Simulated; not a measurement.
How long does r²SCAN take for GeSi2H5?

GeSi2H5 has 8 atoms, and is taken here as neutral and with spin multiplicity 2. A run at the r²SCAN-D4/def2-SVP level (93 basis functions) finished in 4.5 s, on 2 threads of an Intel Xeon Platinum 8259CL (Cascade Lake).

Neighbour distances: Ge–Si 2.67 Å, Si–Si 2.23 Å, Ge–H 1.71 Å. No bond of normal length joins its 5 pieces, which come within 0.80 Å. Single points, computed with an electronic-structure code. Settings: unrestricted. Each one ran with 2 threads of an Intel Xeon Platinum 8259CL (Cascade Lake).

Method     Basis                    Energy (hartree)  Wall time  Notes
r²SCAN-D4  def2-SVP (93 functions)  −2658.20084       4.5 s      no search from other starts
HF         STO-3G (41 functions)    −2625.37679       6.3 s

No cost ratio is given, since the runs differ in settings. ⟨S²⟩ of the unrestricted determinant reaches 1.71, against 0.75 for a pure spin state.

The r²SCAN-D4/def2-SVP run was launched with:
    dft run input.yaml --threads 2 --pin off --max-ram 4350MiB --events-out events.jsonl --progress --plain --runs-dir runs

Times are wall-clock times, each measured once on a host shared with other jobs, which makes it rough. The times of the program are those of a development build of December 2026. Unless noted, its times include a search for a lower state from other starts. Results belong to these settings; their convergence is not shown here.
